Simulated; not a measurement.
# The cost of calculations on C4H6BrFSi

C4H6BrFSi (SMILES FC1(Br)C=C[SiH2]C1) has 13 atoms, and is taken here as neutral and with spin multiplicity 1. A run at the CCSD(T)/def2-SVP level (150 basis functions) took 48 s, on 4 threads of an Arm Neoverse V1. Every run below took under a minute.

Neighbour distances include: C–Br 2.02 Å, Si–C 1.88 to 1.91 Å, C–F 1.37 Å, C–C 1.34 to 1.53 Å. Single points, computed with an electronic-structure code. Each one ran with 4 threads of an Arm Neoverse V1.

| Method | Basis | Energy (hartree) | Correlation energy (hartree) | Wall time | Notes |
| --- | --- | --- | --- | --- | --- |
| MP2 | def2-TZVPP (329 functions) | −3117.13786 | −1.29287 | 12 s | 19 frozen orbitals |
| CCSD(T) | def2-SVP (150 functions) | −3116.25922 | −1.13079 | 48 s | 19 frozen orbitals |

No ratio is drawn from the two times, since the runs differ in settings.

Another geometry was used too. Neighbour distances include: C–Br 2.01 Å, Si–C 1.88 to 1.91 Å, C–F 1.37 Å, C–C 1.33 to 1.52 Å. Single point, run with an electronic-structure code. Settings: def2-SVP (150 functions); no search from other starts. r²SCAN-D4 took 2.5 s on 4 threads of an Arm Neoverse V1. Result: energy −3118.74621 hartree.

The CCSD(T)/def2-SVP run was launched with `dft run input.yaml --threads 4 --pin off --max-ram 7830MiB --events-out events.jsonl --progress --plain --runs-dir runs`.

Each time is the wall time of a single run on a host shared with other jobs, which makes it rough. The times of the program are those of a development build of December 2026. Unless noted, its times include a search for a lower state from other starts. The results hold for the settings shown, and need not be converged.
